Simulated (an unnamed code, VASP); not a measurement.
# What r²SCAN cost for InSnBr3

The system is a crystal of composition InSnBr3. A relaxation of cell and atoms at the r²SCAN+rVV10 level (10 atoms, 4×4×4 k mesh) finished in 67 s in the unnamed code, on 4 threads of an Arm Neoverse V1.

Starting cell: 10 atoms, space group I4/mcm, edges of 7.959 Å, angles of 121.4°, 121.4° and 87.7°, 34.90 Å³ per atom. Relaxation of cell and atoms, run with the unnamed code. Settings: plane waves to 500 eV with PAW; a 4×4×4 k mesh; no spin polarisation. r²SCAN+rVV10 took 67 s on 4 threads of an Arm Neoverse V1. Result: relaxed volume 35.40 Å³/atom, gap 0.87 eV.

The cell is the same as at the start above. Single point with forces, stress and fields on a grid, run with VASP 6.6.1. Settings: plane waves to 500 eV with PAW (Br, In_d, Sn_d); a 4×4×4 k mesh; no spin polarisation; PBEsol. Result: gap 0.61 eV, pressure 0.0 GPa.

The r²SCAN+rVV10 run was launched with `dft run input.yaml --threads 4 --pin off --max-ram 4608MiB --backend cpu --events-out ev --progress --plain --runs-dir out`.

Each time is the wall time of a single run on a host shared with other jobs, which makes it rough. The unnamed code was a development build of December 2026, and later builds may differ in speed. Gaps are read on the k mesh, which can miss the band edges. The results hold for the settings shown, and need not be converged.
